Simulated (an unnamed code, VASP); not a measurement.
How long does r²SCAN take for Ti12H2?

The system is a slab of composition Ti12H2. A run at the r²SCAN level (14 atoms, 2×2×1 k mesh) finished in 21 min in VASP, with 1 MPI rank on an Intel Xeon 6975P-C (Granite Rapids).

Cell: 14 atoms, edges of 5.815, 5.815 and 22.494 Å, angles of 90°, 90° and 120°. Single point with forces, run with the unnamed code. Settings: plane waves to 420 eV with PAW (an earlier set); a 6×6×1 k mesh; no spin polarisation; PBE. Result: no gap, largest force 0.058 eV/Å.

Another structure of this composition: 14 atoms, edges of 5.900, 5.900 and 17.685 Å, angles of 90°, 90° and 60°. Single point with forces and stress, run with VASP 6.6.1. Settings: plane waves to 520 eV with PAW (H, Ti_sv); a 2×2×1 k mesh; no spin polarisation. r²SCAN took 21 min with 1 MPI rank on an Intel Xeon 6975P-C (Granite Rapids). Result: no gap, largest force 27.412 eV/Å.

The forces show that the atoms are well away from equilibrium. The time of r²SCAN includes a first step with PBE, which took 5.9 min.

Each step of the r²SCAN run was launched with:
    mpirun -np 1 vasp_std > vasp.out

Each time is the wall time of a single run on a host shared with other jobs, which makes it rough. The unnamed code was a development build of December 2026. The 2×2×1 mesh is coarse, and a denser one would cost more. The results hold for the settings shown, and need not be converged.
